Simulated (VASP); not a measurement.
# BaFeO2F at 3 levels of theory: results, times and hardware

The system is a crystal of composition BaFeO2F. A run at the r²SCAN level (5 atoms, 10×10×8 k mesh) needed 19 min in VASP, with 1 MPI rank on an Intel Xeon.

Cell: 5 atoms, space group P4/mmm, edges of 4.054, 4.054 and 4.218 Å, angles of 90°, 13.87 Å³ per atom. Single points with forces, stress and populations, run with VASP 6.6.1. Settings: spin-polarised.

| Method | Basis | k mesh | Gap (eV) | Pressure (GPa) | Net moment (μB) | Wall time | Hardware | Notes |
| --- | --- | --- | --- | --- | --- | --- | --- | --- |
| PBE | PAW (Ba_sv, F, Fe, O), 600 eV | 7×7×6 | none | −3.2 | 4.20 | 4.3 min | 1 MPI rank, Intel Xeon Platinum 8375C (Ice Lake) |  |
| PBEsol | PAW (Ba_sv, F, Fe, O), 600 eV | 10×10×8 | none | −8.8 | 4.17 | 6.2 min | 1 MPI rank, AMD EPYC (Zen 5) |  |
| r²SCAN | PAW (Ba_sv, F, Fe, O), 660 eV | 10×10×8 | none | −5.7 | 4.59 | 19 min | 1 MPI rank, Intel Xeon | also fields on a grid |

No ratio to PBE is drawn for r²SCAN, since the runs differ in hardware and settings. The time of r²SCAN includes a first step with PBE, which took 6.3 min.

Each step of the r²SCAN run was launched with `mpirun -np 1 vasp_std > vasp.out`.

Times are wall-clock times, each measured once on a host shared with other jobs, which makes it rough. The results hold for the settings shown, and need not be converged.
